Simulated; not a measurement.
# What BLYP and CCSD(T) cost for CH6NSbSi

CH6NSbSi (SMILES C[N]1[SiH2][SbH]1) has 10 atoms, and is taken here as neutral and with spin multiplicity 1. A run at the CCSD(T)/def2-TZVPP level (238 basis functions) finished in 2.4 min, on 4 threads of an Arm Neoverse V2. Every run below took under five minutes.

Neighbour distances include: Si–Sb 2.50 Å, Sb–N 2.10 Å, Si–N 1.70 Å, C–N 1.44 Å. Single points, run with an electronic-structure code. Each one ran with 4 threads of an Arm Neoverse V2.

| Method | Basis | Energy (hartree) | Correlation energy (hartree) | HOMO–LUMO gap (eV) | Dipole (D) | Wall time | Notes |
| --- | --- | --- | --- | --- | --- | --- | --- |
| BLYP-D4 | def2-TZVPP (238 functions) | −626.16600 | – | 3.24 | – | 1.9 s | core potential |
| revPBE-D4 | def2-TZVPP (238 functions) | −626.22612 | – | 3.31 | – | 1.9 s | core potential |
| B97M-V | def2-TZVPP (238 functions) | −626.15756 | – | 3.62 | – | 9.5 s | core potential |
| r²SCAN-D4 | def2-TZVPP (238 functions) | −626.25478 | – | 3.64 | 0.46 | 4.7 s | core potential; also forces |
| HF | ANO-RCC-VTZP (246 functions) | −6863.32828 | – | – | 0.53 | 17 s | also forces |
| HSE06-D4 | def2-TZVPP (238 functions) | −626.00408 | – | 4.35 | – | 3.1 s | core potential |
| LC-ωPBE | def2-TZVPP (238 functions) | −626.11495 | – | 9.50 | – | 2.4 s | core potential |
| PBE0-D4 | def2-TZVPP (238 functions) | −626.01821 | – | 5.10 | – | 2.8 s | core potential |
| B2PLYP | def2-TZVPP (238 functions) | −625.82736 | – | – | – | 5.5 s | 11 frozen orbitals; core potential |
| MP2 | def2-QZVPP (446 functions) | −625.17199 | −1.13537 | – | – | 18 s | 11 frozen orbitals; core potential |
| RPA@PBE | def2-TZVPP (238 functions) | −625.31451 | −1.35108 | – | – | 5.0 s | 11 frozen orbitals; core potential |
| CCSD(T) | def2-TZVPP (238 functions) | −624.93952 | −0.91877 | – | – | 2.4 min | 11 frozen orbitals; core potential |

With matching settings and hardware, B2PLYP/def2-TZVPP took about 2.8 times as long as BLYP-D4/def2-TZVPP, RPA@PBE/def2-TZVPP about 2.6 times and CCSD(T)/def2-TZVPP about 75 times. No ratio to BLYP-D4/def2-TZVPP is drawn for r²SCAN-D4/def2-TZVPP or MP2/def2-QZVPP, since the runs differ in settings.

The CCSD(T)/def2-TZVPP run was launched with `dft run in.yaml --threads 4 --pin off --events-out ev --progress --plain --max-ram 10444MiB`.

Each time is the wall time of a single run on a shared host, where other jobs can slow it. The times of the program are those of a development build of December 2026. Unless noted, its times include a search for a lower state from other starts. Results belong to these settings; their convergence is not shown here.
